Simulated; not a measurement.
# C2H4OSi at 6 levels of theory: results, times and hardware

C2H4OSi has 8 atoms, and is taken here as neutral and with spin multiplicity 1. A run at the CCSD(T)/def2-TZVPP level (191 basis functions) finished in 45 s, on 2 threads of an Arm Neoverse V2. Every run below took under a minute.

Neighbour distances include: Si–C 1.74 Å, C–O 1.32 to 1.60 Å, Si–H 1.48 to 1.49 Å, O–H 0.97 Å. Single points, run with an electronic-structure code. Settings: def2-TZVPP (191 functions). Each run used 2 threads of an Arm Neoverse V2.

| Method | Energy (hartree) | Correlation energy (hartree) | HOMO–LUMO gap (eV) | Wall time | Notes |
| --- | --- | --- | --- | --- | --- |
| PBE-D4 | −442.75534 | – | – | 1.7 s |  |
| r²SCAN-D4 | −442.96216 | – | – | 3.1 s |  |
| B3LYP-D4 | −443.11033 | – | – | 2.2 s |  |
| PBE0-D4 | −442.77216 | – | 3.69 | 2.2 s |  |
| ωB97M-V | −442.99382 | – | – | 7.5 s |  |
| CCSD(T) | −442.32645 | −0.73290 | – | 45 s | 8 frozen orbitals |

On like hardware and at like settings, r²SCAN-D4 took about 1.8 times as long as PBE-D4, ωB97M-V about 4.4 times and CCSD(T) about 26 times.

The CCSD(T) run was launched with `dft run in.yaml --threads 2 --pin off --events-out ev --progress --plain --max-ram 4352MiB`.

Times are wall-clock times, each measured once on a shared host, where other jobs can slow it. The times of the program are those of a development build of December 2026. Unless noted, its times include a search for a lower state from other starts. The results hold for the settings shown, and need not be converged.
